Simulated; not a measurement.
# The cost of calculations on CdPb3

The system is a crystal of composition CdPb3. A relaxation of cell and atoms at the r²SCAN level (4 atoms, 10×10×10 k mesh) needed 91 s, on 1 thread of a virtual AMD Turin (Zen 5). Every run below took under five minutes.

Starting cell: 4 atoms, space group Pm-3m, edges of 4.876 Å, angles of 90°, 28.99 Å³ per atom. Relaxations of cell and atoms, run with an electronic-structure code. Settings: a 10×10×10 k mesh; no spin polarisation.

| Method | Basis | Relaxed volume (Å³/atom) | Gap (eV) | Wall time | Hardware |
| --- | --- | --- | --- | --- | --- |
| PBE | PAW, 420 eV | 30.21 | none | 68 s | 1 thread, Arm Neoverse V1 |
| r²SCAN | PAW, 500 eV | 29.27 | none | 91 s | 1 thread, virtual AMD Turin (Zen 5) |

No cost ratio is given, since the runs differ in hardware and settings.

The r²SCAN run was launched with `dft run input.yaml --threads 1 --pin off --max-ram 3072MiB --backend cpu --events-out ev --progress --plain --runs-dir out`.

Times are wall-clock times, each measured once on a host shared with other jobs, which makes it rough. The program was a development build of December 2026, and later builds may differ in speed. The results hold for the settings shown, and need not be converged.
